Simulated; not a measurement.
# Timings for Si2PH6OCl: BLYP and B3LYP

Si2PH6OCl (SMILES [SiH3][SiH](Cl)OP) has 11 atoms, and is taken here as neutral and with spin multiplicity 1. A geometry optimisation at the B3LYP-D4/6-31G* level (103 basis functions) took 74 s, on 2 threads of an Intel Xeon Platinum 8488C (Sapphire Rapids). Every run below took under five minutes.

Neighbour distances at the start include: Si–Cl 2.03 Å, Si–Si 2.27 Å, P–O 1.58 Å, Si–O 1.66 Å. Geometry optimisations, computed with an electronic-structure code.

| Method | Basis | Energy (hartree) | Dipole (D) | Wall time | Hardware |
| --- | --- | --- | --- | --- | --- |
| BLYP | STO-3G (47 functions) | −1442.61627 | 3.03 | 2.1 min | 1 thread, AMD EPYC (Zen 3) |
| B3LYP-D4 | 6-31G* (103 functions) | −1459.46739 | 1.72 | 74 s | 2 threads, Intel Xeon Platinum 8488C (Sapphire Rapids) |

No cost ratio is given, since the runs differ in hardware and settings.

The B3LYP-D4/6-31G* run was launched with `dft run input.yaml --threads 2 --pin off --max-ram 3072MiB --backend cpu --events-out ev --progress --plain --runs-dir out`.

Each time is the wall time of a single run on a shared host, where other jobs can slow it. The times of the program are those of a development build of December 2026. Unless noted, its times include a search for a lower state from other starts. The results hold for the settings shown, and need not be converged.
